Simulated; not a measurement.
La35CO54 at 3 levels of theory: results, times and hardware

The system is a supercell of composition La35CO54. A run at the HSE06 level (90 atoms, 1×1×1 k mesh) took 8.2 min, on 8 threads of an Intel Xeon 6975P-C (Granite Rapids), building on an earlier run. Every run below took under ten minutes.

Cell: 90 atoms, edges of 11.822, 11.822 and 12.376 Å, angles of 90°, 90° and 120°, 16.64 Å³ per atom. Single points with forces, computed with an electronic-structure code. Settings: a 1×1×1 k mesh; spin-polarised; total moment held. Each run used 8 threads of an Intel Xeon 6975P-C (Granite Rapids).

Method  Basis                         Gap (eV)  Largest force (eV/Å)  Net moment (μB)  Wall time  Notes
PBE     PAW (an earlier set), 420 eV  1.66      0.018                 1.00             7.7 s      started from an earlier run
r²SCAN  PAW (an earlier set), 500 eV  2.61      0.490                 1.00             44 s
HSE06   PAW (an earlier set), 420 eV  3.59      1.014                 1.00             8.2 min    started from an earlier run; also populations, field gradients and analysis of states

No ratio to PBE is drawn for r²SCAN or HSE06, since the runs differ in settings. From PBE to HSE06 the gap goes from 1.66 to 3.59 eV.

The HSE06 run was launched with:
    dft run input.yaml --threads 8 --pin off --max-ram 19783MiB --backend cpu --events-out ev --progress --plain --runs-dir out

Each time is the wall time of a single run on a host shared with other jobs, which makes it rough. The times of the program are those of a development build of December 2026. With spin, its times can include a search for a lower state. Gaps lie between the cell's highest filled and lowest empty level on the k mesh. Results belong to these settings; their convergence is not shown here.
